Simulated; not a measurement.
# C4H7NOSi at 3 levels of theory: results, times and hardware

C4H7NOSi (SMILES C[SiH](C=O)CC#N) has 14 atoms, and is taken here as neutral and with spin multiplicity 1. A run at the CCSD(T)/def2-SVP level (137 basis functions) took 14 s, on 2 threads of an Intel Xeon 6975P-C (Granite Rapids). Every run below took under a minute.

Neighbour distances include: Si–C 1.87 to 1.93 Å, C–O 1.21 Å, C–N 1.16 Å, C–C 1.45 Å. Single points, run with an electronic-structure code. Each run used 2 threads of an Intel Xeon 6975P-C (Granite Rapids).

| Method | Basis | Energy (hartree) | Correlation energy (hartree) | Wall time | Notes |
| --- | --- | --- | --- | --- | --- |
| MP2 | def2-TZVPP (326 functions) | −575.09345 | −1.18615 | 9.0 s | 11 frozen orbitals |
| CCSD(T) | def2-SVP (137 functions) | −574.52758 | −1.05572 | 14 s | 11 frozen orbitals |

No cost ratio is given, since the runs differ in settings.

Another geometry was used too. Neighbour distances include: Si–C 1.89 to 1.93 Å, C–O 1.20 Å, C–N 1.14 Å, C–C 1.43 Å. Single point, computed with an electronic-structure code. Settings: def2-SVP (137 functions); no search from other starts. r²SCAN-D4 took 1.6 s on 2 threads of an Intel Xeon 6975P-C (Granite Rapids). Result: energy −575.58418 hartree, HOMO–LUMO gap 3.21 eV.

The CCSD(T)/def2-SVP run was launched with `dft run input.yaml --threads 2 --pin off --max-ram 5220MiB --events-out events.jsonl --progress --plain --runs-dir runs`.

Times are wall-clock times, each measured once on a host shared with other jobs, which makes it rough. The program was a development build of December 2026, and later builds may differ in speed. Unless noted, its times include a search for a lower state from other starts. Results belong to these settings; their convergence is not shown here.
